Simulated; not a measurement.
# The cost of calculations on In2H2Cl2F2

In2H2Cl2F2 has 8 atoms, and is taken here as neutral and with spin multiplicity 3, which need not be its ground state. A run at the PBE0-DH/x2c-TZVPPall level (294 basis functions) needed 2.1 min, on 4 threads of an Arm Neoverse V1. Every run below took under five minutes.

Neighbour distances: In–In 3.34 Å, In–Cl 2.30 Å, In–F 2.12 Å, In–H 1.68 Å. Single points, computed with an electronic-structure code. Settings: unrestricted. Each one ran with 4 threads of an Arm Neoverse V1.
- B97 (def2-mTZVPP, 184 functions; core potential): 57 s; energy −1501.51345 hartree
- PBE0-DH (x2c-TZVPPall, 294 functions; 48 frozen orbitals): 2.1 min; energy −12884.91672 hartree

No ratio is drawn from the two times, since the runs differ in settings.

The PBE0-DH/x2c-TZVPPall run was launched with `dft run in.yaml --threads 4 --pin off --events-out ev --progress --plain --max-ram 11315MiB`.

Each time is the wall time of a single run on a shared host, where other jobs can slow it. The times of the program are those of a development build of December 2026. Unless noted, its times include a search for a lower state from other starts. Results belong to these settings; their convergence is not shown here.
